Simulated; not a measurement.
# The cost of calculations on Si8H8

Si8H8 has 16 atoms, and is taken here with a charge of +1 and with spin multiplicity 2. A run at the PBE0-D4/def2-SVP level (184 basis functions) needed 43 s, on 4 threads of an Arm Neoverse V1. Every run below took under a minute.

Neighbour distances: Si–Si 2.40 Å, Si–H 1.51 Å. Single points, run with an electronic-structure code. Settings: def2-SVP (184 functions); unrestricted; no search from other starts. Hardware for each run: 4 threads of an Arm Neoverse V1.
- PBE-D4 (started from an earlier run): 27 s; energy −2318.59956 hartree
- PBE0-D4: 43 s; energy −2318.81646 hartree
- r²SCANh-D4 (started from an earlier run): 54 s; energy −2319.54060 hartree

No ratio to PBE-D4 is drawn for PBE0-D4 or r²SCANh-D4, because of different settings or a start from an earlier run.

The PBE0-D4 run was launched with `dft run in.yaml --threads 4 --pin off --events-out ev --progress --plain --max-ram 4787MiB`.

Each time is the wall time of a single run on a shared host, where other jobs can slow it. The times of the program are those of a development build of December 2026. The results hold for the settings shown, and need not be converged.
